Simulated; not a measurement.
The cost of calculations on CH4AlBFN

CH4AlBFN has 9 atoms, and is taken here as neutral and with spin multiplicity 1. A run at the CCSD(T)/def2-TZVPP level (222 basis functions) needed 1.9 min, on 2 threads of an Arm Neoverse V2. Every run below took under five minutes.

Neighbour distances include: Al–N 1.84 Å, Al–C 1.87 Å, Al–B 2.22 Å, C–F 1.34 Å. Single points, run with an electronic-structure code. Each run used 2 threads of an Arm Neoverse V2.

Method     Basis                       Energy (hartree)  Correlation energy (hartree)  HOMO–LUMO gap (eV)  Dipole (D)  Wall time  Notes
LDA        def2-TZVPP (222 functions)  −459.65068        –                             3.64                –           1.6 s
BLYP-D4    def2-TZVPP (222 functions)  −462.38063        –                             3.66                –           3.2 s
B97M-V     def2-TZVPP (222 functions)  −462.33417        –                             4.09                –           11 s
r²SCAN-D4  def2-TZVPP (222 functions)  −462.28543        –                             4.18                2.46        7.0 s      also forces
HSE06-D4   def2-TZVPP (222 functions)  −462.05476        –                             4.89                –           3.9 s
LC-ωPBE    def2-TZVPP (222 functions)  −462.20243        –                             10.31               –           3.2 s
PBE0-D4    def2-TZVPP (222 functions)  −462.07193        –                             5.65                –           3.7 s
PBE-QIDH   def2-TZVPP (222 functions)  −461.94370        –                             –                   –           7.0 s      9 frozen orbitals
MP2        def2-QZVPP (418 functions)  −461.58708        −0.86900                      –                   –           29 s       9 frozen orbitals
RPA@PBE    def2-TZVPP (222 functions)  −461.94131        −1.30081                      –                   –           7.5 s      9 frozen orbitals
CCSD(T)    def2-TZVPP (222 functions)  −461.56918        −0.86816                      –                   –           1.9 min    9 frozen orbitals

With matching settings and hardware, PBE-QIDH/def2-TZVPP took about 4.5 times as long as LDA/def2-TZVPP, RPA@PBE/def2-TZVPP about 4.8 times and CCSD(T)/def2-TZVPP about 73 times. No ratio to LDA/def2-TZVPP is drawn for r²SCAN-D4/def2-TZVPP or MP2/def2-QZVPP, since the runs differ in settings.

The CCSD(T)/def2-TZVPP run was launched with:
    dft run in.yaml --threads 2 --pin off --events-out ev --progress --plain --max-ram 4352MiB

Times are wall-clock times, each measured once on a host shared with other jobs, which makes it rough. The program was a development build of December 2026, and later builds may differ in speed. Unless noted, its times include a search for a lower state from other starts. Results belong to these settings; their convergence is not shown here.
